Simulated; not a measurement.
Timings for CH4CuFSi: HF and r²SCAN

CH4CuFSi has 8 atoms, and is taken here as neutral and with spin multiplicity 1. A run at the r²SCAN-D4/def2-SVP level (97 basis functions) took 6.3 s, on 1 thread of an Intel Xeon at 2.5 GHz (Skylake/Cascade Lake).

Neighbour distances include: Cu–Si 2.28 Å, Cu–C 1.99 Å, Si–F 1.62 Å, Cu–H 1.48 Å. Single points, computed with an electronic-structure code. Hardware for each run: 1 thread of an Intel Xeon at 2.5 GHz (Skylake/Cascade Lake).

Method     Basis                    Energy (hartree)  Wall time  Notes
r²SCAN-D4  def2-SVP (97 functions)  −2069.81529       6.3 s      no search from other starts
HF         STO-3G (41 functions)    −2043.61033       9.0 s

No cost ratio is given, since the runs differ in settings. A busy host probably lengthened the run of HF/STO-3G.

The r²SCAN-D4/def2-SVP run was launched with:
    dft run input.yaml --threads 1 --pin off --max-ram 2610MiB --events-out events.jsonl --progress --plain --runs-dir runs

Each time is the wall time of a single run on a shared host, where other jobs can slow it. The times of the program are those of a development build of December 2026. Unless noted, its times include a search for a lower state from other starts. Results belong to these settings; their convergence is not shown here.
